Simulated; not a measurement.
# How long does CCSD(T) take for C2H8BGaO?

C2H8BGaO has 13 atoms, and is taken here as neutral and with spin multiplicity 1. A run at the CCSD(T)/def2-SVP level (128 basis functions) finished in 17 s, on 2 threads of an Intel Xeon Platinum 8488C (Sapphire Rapids). Every run below took under a minute.

Neighbour distances include: Ga–O 2.23 Å, Ga–C 1.97 to 2.09 Å, C–O 1.45 Å, B–C 1.48 Å. Single points, run with an electronic-structure code. Hardware for each run: 2 threads of an Intel Xeon Platinum 8488C (Sapphire Rapids).
- MP2 (def2-TZVPP, 284 functions; 13 frozen orbitals): 7.8 s; energy −2104.16208 hartree, correlation energy −0.94033 hartree
- CCSD(T) (def2-SVP, 128 functions; 13 frozen orbitals): 17 s; energy −2103.61845 hartree, correlation energy −0.85390 hartree

No cost ratio is given, since the runs differ in settings.

Another geometry was used too. Neighbour distances include: Ga–O 2.11 Å, Ga–C 2.03 to 2.06 Å, C–O 1.50 Å, B–C 1.50 Å. Single point, run with an electronic-structure code. Settings: def2-SVP (128 functions); no search from other starts. r²SCAN-D4 took 1.7 s on 2 threads of an Intel Xeon Platinum 8488C (Sapphire Rapids). Result: energy −2105.41731 hartree, HOMO–LUMO gap 4.66 eV.

The CCSD(T)/def2-SVP run was launched with `dft run input.yaml --threads 2 --pin off --max-ram 5220MiB --events-out events.jsonl --progress --plain --runs-dir runs`.

Each time is the wall time of a single run on a host shared with other jobs, which makes it rough. The program was a development build of December 2026, and later builds may differ in speed. Unless noted, its times include a search for a lower state from other starts. Results belong to these settings; their convergence is not shown here.
